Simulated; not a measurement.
# The cost of calculations on CH5ClGaSn

CH5ClGaSn has 9 atoms, and is taken here with a charge of +1 and with spin multiplicity 1. A run at the r²SCAN-D4/def2-SVP level (115 basis functions) took 1.4 s, on 2 threads of an Intel Xeon 6975P-C (Granite Rapids). Every run below took under ten seconds.

Neighbour distances: Sn–Cl 2.62 Å, Sn–C 2.27 Å, Ga–Cl 2.32 Å, C–H 1.10 Å. No bond of normal length joins CH3ClGaSn, H and H, which come within 0.84 Å. Single points, run with an electronic-structure code. Hardware for each run: 2 threads of an Intel Xeon 6975P-C (Granite Rapids).

| Method | Basis | Energy (hartree) | HOMO–LUMO gap (eV) | Wall time | Notes |
| --- | --- | --- | --- | --- | --- |
| r²SCAN-D4 | def2-SVP (115 functions) | −2639.84090 | 2.41 | 1.4 s | no search from other starts; core potential |
| HF | STO-3G (64 functions) | −8358.88804 | – | 5.4 s |  |

No ratio is drawn from the two times, since the runs differ in settings.

The r²SCAN-D4/def2-SVP run was launched with `dft run input.yaml --threads 2 --pin off --max-ram 4350MiB --events-out events.jsonl --progress --plain --runs-dir runs`.

Times are wall-clock times, each measured once on a host shared with other jobs, which makes it rough. The program was a development build of December 2026, and later builds may differ in speed. Unless noted, its times include a search for a lower state from other starts. The results hold for the settings shown, and need not be converged.
